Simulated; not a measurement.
# Timings for AlSiNH3Br: wPBEh and LC-ωPBE

AlSiNH3Br has 7 atoms, and is taken here with a charge of +1 and with spin multiplicity 2. A run at the LC-ωPBE/aug-cc-pVTZ level (274 basis functions) finished in 25 s, on 2 threads of an Intel Xeon 6975P-C (Granite Rapids).

Neighbour distances include: Si–Br 2.25 Å, Al–Si 2.29 Å, Si–N 1.74 Å, Al–N 1.78 Å. Single points, run with an electronic-structure code. Settings: unrestricted. Each run used 2 threads of an Intel Xeon 6975P-C (Granite Rapids).

| Method | Basis | Energy (hartree) | Wall time | Notes |
| --- | --- | --- | --- | --- |
| wPBEh | ANO-RCC-VTZP (183 functions) | −3195.07185 | 16 s | also forces |
| LC-ωPBE | aug-cc-pVTZ (274 functions) | −3161.88509 | 25 s | density fitting |

No ratio is drawn from the two times, since the runs differ in settings.

The LC-ωPBE/aug-cc-pVTZ run was launched with `dft run in.yaml --threads 2 --pin off --events-out ev --progress --plain --max-ram 4352MiB`.

Each time is the wall time of a single run on a shared host, where other jobs can slow it. The program was a development build of December 2026, and later builds may differ in speed. Unless noted, its times include a search for a lower state from other starts. Results belong to these settings; their convergence is not shown here.
